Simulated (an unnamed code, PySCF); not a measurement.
# What r²SCAN and CCSD(T) cost for C3H10B2NP

C3H10B2NP (SMILES BC=C(C)B(N)P) has 17 atoms, and is taken here as neutral and with spin multiplicity 1. A run at the CCSD(T)/def2-SVP level (152 basis functions) needed 26 s in the unnamed code, on 4 threads of an Arm Neoverse V2.

Neighbour distances include: B–P 1.94 Å, C–C 1.37 to 1.50 Å, B–N 1.40 Å, B–C 1.53 to 1.58 Å. Single points, computed with the unnamed code. Hardware for each run: 4 threads of an Arm Neoverse V2.
- MP2 (def2-TZVPP, 368 functions; 11 frozen orbitals): 11 s; energy −565.15967 hartree, correlation energy −1.06381 hartree
- CCSD(T) (def2-SVP, 152 functions; 11 frozen orbitals): 26 s; energy −564.71552 hartree, correlation energy −0.98198 hartree

No cost ratio is given, since the runs differ in settings.

Another geometry was used too. Neighbour distances include: B–P 1.93 Å, C–C 1.35 to 1.50 Å, B–N 1.38 Å, B–C 1.53 to 1.57 Å. NMR calculation with field gradients and fields on a grid, run with PySCF 2.14.0 (with in-house routines). Settings: pcSseg-1 (176 functions); density fitting; PBE0. Result: mean C shielding 59.4 ppm, mean H shielding 27.73 ppm, HOMO–LUMO gap 5.15 eV.

Neighbour distances include: B–P 1.93 Å, C–C 1.35 to 1.50 Å, B–N 1.38 Å, B–C 1.53 to 1.57 Å. Single point, computed with the unnamed code. Settings: def2-SVP (152 functions); no search from other starts. r²SCAN-D4 took 1.9 s on 4 threads of an Arm Neoverse V2. Result: energy −565.71544 hartree.

The CCSD(T)/def2-SVP run was launched with `dft run input.yaml --threads 4 --pin off --max-ram 7830MiB --events-out events.jsonl --progress --plain --runs-dir runs`.

Times are wall-clock times, each measured once on a host shared with other jobs, which makes it rough. The unnamed code was a development build of December 2026, and later builds may differ in speed. Unless noted, its times include a search for a lower state from other starts. The results hold for the settings shown, and need not be converged.
